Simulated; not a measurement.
# Timings for BPH3: PBE, CCSDT(Q) and more

BPH3 has 5 atoms, and is taken here as neutral and with spin multiplicity 2. A run at the CCSDT(Q)/cc-pVDZ level (47 basis functions) needed 1.9 min, on 1 thread of an Intel Xeon at 2.5 GHz.

Neighbour distances: B–P 1.82 Å, P–H 1.41 to 1.42 Å, B–H 1.19 Å. Single points, computed with an electronic-structure code. Settings: cc-pVDZ (47 functions); unrestricted. Hardware for each run: 1 thread of an Intel Xeon at 2.5 GHz.

| Method | Energy (hartree) | Correlation energy (hartree) | Dipole (D) | Wall time | Notes |
| --- | --- | --- | --- | --- | --- |
| PBE | −367.69515 | – | – | 2.5 s |  |
| revPBE | −367.83612 | – | – | 2.3 s |  |
| r²SCAN | −367.86175 | – | 1.11 | 5.5 s | also forces |
| HF | −367.08866 | – | – | 4.7 s |  |
| B3LYP | −367.92920 | – | – | 3.4 s |  |
| PBE0 | −367.73671 | – | 1.09 | 3.9 s | also forces |
| ωB97M-V | −367.85234 | – | 0.99 | 12 s | also forces |
| B2PLYP | −367.73269 | – | – | 4.4 s | 6 frozen orbitals |
| MP2 | −367.27557 | −0.18692 | – | 3.9 s | 6 frozen orbitals |
| RPA@PBE | −367.44216 | −0.37312 | – | 2.9 s | 6 frozen orbitals |
| CCSD(T) | −367.31995 | −0.23129 | – | 13 s | 6 frozen orbitals; also forces |
| CCSDT(Q) | −367.32157 | −0.23291 | – | 1.9 min | 6 frozen orbitals |

No ratio to PBE is drawn for the higher levels, because of different settings or searches for a lower state. CCSDT(Q) lies 1.62 millihartree below CCSD(T). A busy host probably lengthened the run of HF.

The CCSDT(Q) run was launched with `dft run in.yaml --threads 1 --pin off --events-out ev --progress --plain --max-ram 2393MiB`.

Times are wall-clock times, each measured once on a shared host, where other jobs can slow it. The program was a development build of December 2026, and later builds may differ in speed. Unless noted, its times include a search for a lower state from other starts. The results hold for the settings shown, and need not be converged.
